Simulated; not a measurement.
Timings for CH5MoNS2: HF and r²SCAN

CH5MoNS2 has 10 atoms, and is taken here as neutral and with spin multiplicity 1. A run at the r²SCAN-D4/def2-SVP level (120 basis functions) needed 5.4 s, on 2 threads of an Arm Neoverse V2.

Neighbour distances include: Mo–S 2.27 to 2.56 Å, Mo–N 2.50 Å, N–S 1.47 Å, C–S 1.82 Å. Single points, computed with an electronic-structure code. Hardware for each run: 2 threads of an Arm Neoverse V2.

Method     Basis                     Energy (hartree)  HOMO–LUMO gap (eV)  Wall time  Notes
r²SCAN-D4  def2-SVP (120 functions)  −959.76725        0.21                5.4 s      no search from other starts; core potential
HF         STO-3G (60 functions)     −4815.91246       –                   6.3 s

No ratio is drawn from the two times, since the runs differ in settings.

The r²SCAN-D4/def2-SVP run was launched with:
    dft run input.yaml --threads 2 --pin off --max-ram 5220MiB --events-out events.jsonl --progress --plain --runs-dir runs

Times are wall-clock times, each measured once on a host shared with other jobs, which makes it rough. The times of the program are those of a development build of December 2026. Unless noted, its times include a search for a lower state from other starts. Results belong to these settings; their convergence is not shown here.
